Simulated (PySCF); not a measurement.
# The cost of calculations on CeN4H8

CeN4H8 has 13 atoms, and is taken here as neutral and with spin multiplicity 1. A run at the CAM-B3LYP level (126 basis functions) finished in 12 s in PySCF, on 2 threads of an Arm Neoverse V1, building on an earlier run. Every run below took under a minute.

Neighbour distances: Ce–N 2.20 Å, Ce–H 2.90 Å, N–H 1.02 Å. Single points with forces, run with PySCF 2.14.0. Settings: Ce lcecp-2-SVP with ECP46, N def2-SVP, H def2-SVP (126 functions); density fitting; started from an earlier run. Each run used 2 threads of an Arm Neoverse V1.
- BLYP: 9.5 s; energy −262.22395 hartree, HOMO–LUMO gap 4.07 eV
- M06-L: 15 s; energy −262.30849 hartree, HOMO–LUMO gap 4.94 eV
- TPSS: 15 s; energy −262.37765 hartree, HOMO–LUMO gap 4.46 eV
- CAM-B3LYP: 12 s; energy −262.18836 hartree, HOMO–LUMO gap 8.14 eV
- TPSSh: 14 s; energy −262.34186 hartree, HOMO–LUMO gap 5.23 eV

No ratio to BLYP is drawn for the higher levels, because of a start from an earlier run.

The CAM-B3LYP run was launched with `OMP_NUM_THREADS=2 python run.py`.

Times are wall-clock times, each measured once on a host shared with other jobs, which makes it rough. The results hold for the settings shown, and need not be converged.
